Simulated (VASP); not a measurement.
# How long does r²SCAN take for Mg?

The system is a crystal of composition Mg. A relaxation of cell and atoms at the r²SCAN level (1 atom, 14×14×14 k mesh) finished in 1.9 min in VASP, with 1 MPI rank on an AMD EPYC (Zen 5). Every run below took under five minutes.

Starting cell: 1 atom, space group Pm-3m, edges of 2.862 Å, angles of 90°, 23.45 Å³ per atom. Relaxations of cell and atoms, computed with VASP 6.6.1. Settings: plane waves to 600 eV with PAW (Mg); no spin polarisation.
- PBE (6×6×6 mesh): 14 s with 1 MPI rank on an Intel Xeon Platinum 8259CL (Cascade Lake); relaxed volume 28.09 Å³/atom, no gap
- PBEsol (6×6×6 mesh): 5.5 s with 1 MPI rank on an Intel Xeon Platinum 8488C (Sapphire Rapids); relaxed volume 27.37 Å³/atom, no gap
- r²SCAN (14×14×14 mesh): 1.9 min with 1 MPI rank on an AMD EPYC (Zen 5); relaxed volume 26.72 Å³/atom, no gap

No ratio to PBE is drawn for r²SCAN, since the runs differ in hardware and settings. The time of r²SCAN includes a first step with PBE, which took 6.6 s.

Each step of the r²SCAN run was launched with `mpirun -np 1 vasp_std > vasp.out`.

Each time is the wall time of a single run on a host shared with other jobs, which makes it rough. The results hold for the settings shown, and need not be converged.
